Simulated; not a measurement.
# What r²SCAN and CCSD(T) cost for C2H7GaO3

C2H7GaO3 has 13 atoms, and is taken here as neutral and with spin multiplicity 1. A run at the CCSD(T)/def2-SVP level (137 basis functions) needed 54 s, on 2 threads of an Arm Neoverse V2. Every run below took under a minute.

Neighbour distances include: Ga–O 1.79 to 2.17 Å, C–O 1.36 to 1.47 Å, C–C 1.51 Å, Ga–H 1.55 Å. Single points, computed with an electronic-structure code. Each run used 2 threads of an Arm Neoverse V2.

| Method | Basis | Energy (hartree) | Correlation energy (hartree) | Wall time | Notes |
| --- | --- | --- | --- | --- | --- |
| MP2 | def2-TZVPP (301 functions) | −2229.14037 | −1.29708 | 13 s | 14 frozen orbitals |
| CCSD(T) | def2-SVP (137 functions) | −2228.34354 | −1.11912 | 54 s | 14 frozen orbitals |

No ratio is drawn from the two times, since the runs differ in settings.

Another geometry was used too. Neighbour distances include: Ga–O 1.72 to 2.27 Å, C–O 1.37 to 1.45 Å, C–C 1.52 Å, Ga–H 1.50 Å. Single point, computed with an electronic-structure code. Settings: def2-SVP (137 functions); no search from other starts. r²SCAN-D4 took 3.6 s on 2 threads of an Arm Neoverse V2. Result: energy −2230.35931 hartree, HOMO–LUMO gap 6.29 eV.

The CCSD(T)/def2-SVP run was launched with `dft run input.yaml --threads 2 --pin off --max-ram 6090MiB --events-out events.jsonl --progress --plain --runs-dir runs`.

Times are wall-clock times, each measured once on a shared host, where other jobs can slow it. The times of the program are those of a development build of December 2026. Unless noted, its times include a search for a lower state from other starts. Results belong to these settings; their convergence is not shown here.
